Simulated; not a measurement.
# C3H3FN at 11 levels of theory: results, times and hardware

C3H3FN (SMILES C=CC#N.[F-]) has 8 atoms, and is taken here with a charge of −1 and with spin multiplicity 1. A run at the CCSD(T)/def2-TZVPPD level (239 basis functions) took 2.0 min, on 4 threads of an Arm Neoverse V2.

Neighbour distances: C–N 1.16 Å, C–C 1.34 to 1.42 Å, C–H 1.09 to 1.16 Å. No bond of normal length joins F and C3H3N, which come within 1.48 Å. Single points, run with an electronic-structure code. Each run used 4 threads of an Arm Neoverse V2.

| Method | Basis | Energy (hartree) | Correlation energy (hartree) | HOMO–LUMO gap (eV) | Wall time | Notes |
| --- | --- | --- | --- | --- | --- | --- |
| PBE-D4 | def2-TZVPPD (239 functions) | −270.53281 | – | – | 1.6 s |  |
| revPBE-D4 | def2-TZVPPD (239 functions) | −270.77512 | – | – | 1.6 s |  |
| B97M-V | def2-TZVPPD (239 functions) | −270.78565 | – | – | 6.0 s |  |
| r²SCAN-D4 | def2-TZVPPD (239 functions) | −270.68787 | – | – | 2.8 s |  |
| HF | STO-3G (28 functions) | −265.37354 | – | – | 0.10 s |  |
| B3LYP-D4 | def2-TZVPPD (239 functions) | −270.85103 | – | – | 1.9 s |  |
| PBE0-D4 | def2-TZVPPD (239 functions) | −270.52863 | – | 4.78 | 1.8 s |  |
| ωB97M-V | def2-TZVPPD (239 functions) | −270.74210 | – | – | 6.5 s |  |
| B2PLYP | def2-TZVPPD (239 functions) | −270.64243 | – | – | 4.5 s | 5 frozen orbitals |
| MP2 | def2-QZVPPD (417 functions) | −270.34449 | −1.01127 | – | 17 s | 5 frozen orbitals |
| CCSD(T) | def2-TZVPPD (239 functions) | −270.32516 | −1.00213 | – | 2.0 min | 5 frozen orbitals |

At the same numerical settings on the same kind of machine, ωB97M-V/def2-TZVPPD took about 4.0 times as long as PBE-D4/def2-TZVPPD, B2PLYP/def2-TZVPPD about 2.8 times and CCSD(T)/def2-TZVPPD about 74 times. No ratio to PBE-D4/def2-TZVPPD is drawn for MP2/def2-QZVPPD, since the runs differ in settings.

The CCSD(T)/def2-TZVPPD run was launched with `dft run in.yaml --threads 4 --pin off --events-out ev --progress --plain --max-ram 9574MiB`.

Times are wall-clock times, each measured once on a host shared with other jobs, which makes it rough. The times of the program are those of a development build of December 2026. Unless noted, its times include a search for a lower state from other starts. Results belong to these settings; their convergence is not shown here.
